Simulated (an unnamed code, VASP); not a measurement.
# Timings for Ti4: r²SCAN

The system is a wire of composition Ti4. A relaxation of the atoms and part of the cell at the r²SCAN level (4 atoms, 1×1×13 k mesh) needed 8.2 min in the unnamed code, on 2 threads of an Intel Xeon Platinum 8259CL (Cascade Lake).

Starting cell: 4 atoms, edges of 11.700, 9.300 and 5.069 Å, angles of 90°. Relaxation of the atoms and part of the cell, run with the unnamed code. Further output: populations and fields on a grid. Settings: plane waves to 500 eV with PAW; a 1×1×13 k mesh; spin-polarised. r²SCAN took 8.2 min on 2 threads of an Intel Xeon Platinum 8259CL (Cascade Lake). Result: no gap, net moment 12.00 μB.

Another structure of this composition: 4 atoms, edges of 11.700, 9.300 and 4.993 Å, angles of 90°. Single point with forces, stress, populations and fields on a grid, run with VASP 6.6.1. Settings: plane waves to 520 eV with PAW (Ti_sv); a 1×1×13 k mesh; spin-polarised; PBE. Result: no gap, net moment 5.54 μB.

The r²SCAN run was launched with `dft run input.yaml --threads 2 --pin off --max-ram 5120MiB --backend cpu --events-out ev --progress --plain --runs-dir out`.

Each time is the wall time of a single run on a host shared with other jobs, which makes it rough. The times of the unnamed code are those of a development build of December 2026. With spin, its times can include a search for a lower state. The 1×1×13 mesh is coarse, and a denser one would cost more. Some runs may not have reached the lowest state. Results belong to these settings; their convergence is not shown here.
